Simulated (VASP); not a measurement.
# What PBE and r²SCAN cost for LaNiGa3

The system is a crystal of composition LaNiGa3. A relaxation of cell and atoms at the r²SCAN-D4 level (5 atoms, 5×5×5 k mesh) finished in 78 min in VASP, with 1 MPI rank on an Intel Xeon.

Starting cell: 5 atoms, space group I4mm, edges of 4.222, 4.222 and 5.951 Å, angles of 69.2°, 69.2° and 90°, 18.35 Å³ per atom. Relaxations of cell and atoms, computed with VASP 6.6.1. Settings: a 5×5×5 k mesh; no spin polarisation.

| Method | Basis | Relaxed volume (Å³/atom) | Gap (eV) | Wall time | Hardware |
| --- | --- | --- | --- | --- | --- |
| PBE | PAW (Ga_d, La, Ni), 600 eV | 19.21 | none | 16 min | 1 MPI rank, AMD EPYC (Zen 5) |
| r²SCAN-D4 | PAW (Ga_d, La, Ni), 660 eV | 18.50 | none | 78 min | 1 MPI rank, Intel Xeon |

No cost ratio is given, since the runs differ in hardware and settings. The time of r²SCAN-D4 includes a first relaxation with PBE, which took 17 min.

Each step of the r²SCAN-D4 run was launched with `mpirun -np 1 vasp_std > vasp.out`.

Times are wall-clock times, each measured once on a shared host, where other jobs can slow it. The results hold for the settings shown, and need not be converged.
